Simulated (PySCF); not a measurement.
# The cost of calculations on Si3H7

Si3H7 (SMILES [SiH2][SiH2][SiH3]) has 10 atoms, and is taken here as neutral and with spin multiplicity 2. A run at the PBE0-D3(BJ)/jun-cc-pV(T+d)Z level (242 basis functions) finished in 15 s in PySCF, on 1 thread of an Arm Neoverse V1. Every run below took under a minute.

Neighbour distances: Si–Si 2.33 to 2.35 Å, Si–H 1.50 Å. Single points, computed with PySCF 2.14.0 (with in-house routines). Settings: unrestricted; density fitting. Each one ran with 1 thread of an Arm Neoverse V1.

| Method | Basis | Energy (hartree) | Dipole (D) | Wall time |
| --- | --- | --- | --- | --- |
| BLYP-D3(BJ) | def2-TZVP (153 functions) | −872.64607 | 0.19 | 9.0 s |
| PBE-D3(BJ) | def2-TZVP (153 functions) | −872.19639 | 0.16 | 8.9 s |
| M06-L | def2-TZVP (153 functions) | −872.65083 | 0.19 | 22 s |
| HF | def2-TZVP (153 functions) | −870.85562 | 0.19 | 3.3 s |
| B97-2 | def2-TZVP (153 functions) | −872.69420 | 0.15 | 7.1 s |
| CAM-B3LYP-D3(BJ) | def2-TZVP (153 functions) | −872.66857 | 0.17 | 9.8 s |
| PBE0-D3(BJ) | def2-TZVP (153 functions) | −872.28882 | 0.14 | 6.2 s |
| PBE0-D3(BJ) | jun-cc-pV(T+d)Z (242 functions) | −872.30391 | 0.14 | 15 s |

On like hardware and at like settings, PBE0-D3(BJ)/def2-TZVP took about 0.69 times as long as PBE-D3(BJ)/def2-TZVP. A ratio under one can come from fewer iterations or a quieter host. No ratio to PBE-D3(BJ)/def2-TZVP is drawn for M06-L/def2-TZVP or PBE0-D3(BJ)/jun-cc-pV(T+d)Z, since the runs differ in settings.

Each time is the wall time of a single run on a shared host, where other jobs can slow it. The results hold for the settings shown, and need not be converged.
